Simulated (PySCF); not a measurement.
# C4H8OSi at 5 levels of theory: results, times and hardware

C4H8OSi (SMILES [SiH3]OC1=CCC1) has 14 atoms, and is taken here as neutral and with spin multiplicity 1. An NMR calculation at the B3LYP/pcSseg-1 level (149 basis functions) took 19 s in PySCF, on 1 thread of an Arm Neoverse V1. Every run below took under a minute.

Neighbour distances include: Si–O 1.69 Å, C–O 1.34 Å, C–C 1.35 to 1.56 Å, Si–H 1.49 Å. NMR calculations, run with PySCF 2.14.0 (with in-house routines). Settings: pcSseg-1 (149 functions); density fitting. Each one ran with 1 thread of an Arm Neoverse V1.

| Method | Mean C shielding (ppm) | Mean H shielding (ppm) | HOMO–LUMO gap (eV) | Wall time |
| --- | --- | --- | --- | --- |
| B97-D | 101.1 | 27.81 | 4.87 | 26 s |
| PBE | 100.4 | 27.51 | 4.71 | 23 s |
| B3LYP | 98.4 | 27.82 | 6.33 | 19 s |
| PBE0 | 104.3 | 27.66 | 6.74 | 19 s |
| WP04 | 90.2 | 28.30 | 6.31 | 16 s |

On like hardware and at like settings, PBE0 took about 0.81 times as long as PBE. A ratio under one can come from fewer iterations or a quieter host.

Each time is the wall time of a single run on a shared host, where other jobs can slow it. Results belong to these settings; their convergence is not shown here.
